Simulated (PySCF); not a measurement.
# The cost of calculations on C3H12O2Si3

C3H12O2Si3 (SMILES C=C(C)[SiH](O[SiH3])O[SiH3]) has 20 atoms, and is taken here as neutral and with spin multiplicity 1. An NMR calculation at the PBE0/pcSseg-1 level (217 basis functions) finished in 85 s in PySCF, on 1 thread of an Arm Neoverse N1. Every run below took under five minutes.

Neighbour distances include: Si–O 1.65 to 1.66 Å, Si–C 1.87 Å, C–C 1.34 to 1.50 Å, Si–H 1.49 Å. NMR calculations, computed with PySCF 2.14.0 (with in-house routines). Settings: pcSseg-1 (217 functions); density fitting. Hardware for each run: 1 thread of an Arm Neoverse N1.
- CAM-B3LYP: 1.8 min; mean C shielding 77.2 ppm, mean H shielding 26.98 ppm, HOMO–LUMO gap 9.79 eV
- PBE0 (continuum solvent, cyclohexane): 85 s; mean C shielding 80.7 ppm, mean H shielding 26.80 ppm, HOMO–LUMO gap 7.32 eV

No ratio is drawn from the two times, since the runs differ in settings.

Times are wall-clock times, each measured once on a host shared with other jobs, which makes it rough. Results belong to these settings; their convergence is not shown here.
